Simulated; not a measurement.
# How long does PBE0 take for C7H21FP2Pd?

C7H21FP2Pd has 32 atoms, and is taken here with a charge of +1 and with spin multiplicity 2. A run at the PBE0-D4/def2-SVP level (284 basis functions) finished in 44 s, on 6 threads of an Intel Xeon at 2.7 GHz. Every run below took under a minute.

Neighbour distances include: Pd–P 2.29 Å, Pd–F 2.09 Å, Pd–C 2.04 Å, C–P 1.84 Å. Single points, computed with an electronic-structure code. Settings: def2-SVP (284 functions); unrestricted; no search from other starts; core potential. Each one ran with 6 threads of an Intel Xeon at 2.7 GHz.
- PBE-D4 (started from an earlier run): 25 s; energy −1188.38501 hartree
- r²SCAN-D4 (started from an earlier run): 34 s; energy −1188.93883 hartree
- PBE0-D4: 44 s; energy −1188.45847 hartree

No ratio to PBE-D4 is drawn for r²SCAN-D4 or PBE0-D4, because of different settings or a start from an earlier run.

The PBE0-D4 run was launched with `dft run in.yaml --threads 6 --pin off --events-out ev --progress --plain --max-ram 7833MiB`.

Times are wall-clock times, each measured once on a shared host, where other jobs can slow it. The program was a development build of December 2026, and later builds may differ in speed. Results belong to these settings; their convergence is not shown here.
